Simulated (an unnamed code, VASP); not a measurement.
# The cost of calculations on Ba3MgTe4

The system is a crystal of composition Ba3MgTe4. A relaxation of cell and atoms at the r²SCAN+rVV10 level (8 atoms, 6×6×6 k mesh) finished in 1.8 min in the unnamed code, on 4 threads of an Arm Neoverse V1.

Starting cell: 8 atoms, space group I4/mmm, edges of 8.220 Å, angles of 131.1°, 131.1° and 71.6°, 38.54 Å³ per atom. Relaxation of cell and atoms, run with the unnamed code. Settings: plane waves to 500 eV with PAW; a 6×6×6 k mesh; no spin polarisation. r²SCAN+rVV10 took 1.8 min on 4 threads of an Arm Neoverse V1. Result: relaxed volume 39.63 Å³/atom, gap 1.99 eV.

The cell is the same as at the start above. Single point with forces and stress, computed with VASP 6.6.1. Settings: plane waves to 600 eV with PAW (Ba_sv, Mg, Te); a 4×4×4 k mesh; no spin polarisation; PBEsol. Result: gap 1.46 eV, pressure 0.4 GPa, largest force 0.019 eV/Å.

The r²SCAN+rVV10 run was launched with `dft run input.yaml --threads 4 --pin off --max-ram 4608MiB --backend cpu --events-out ev --progress --plain --runs-dir out`.

Each time is the wall time of a single run on a shared host, where other jobs can slow it. The unnamed code was a development build of December 2026, and later builds may differ in speed. Gaps are read on the k mesh, which can miss the band edges. The results hold for the settings shown, and need not be converged.
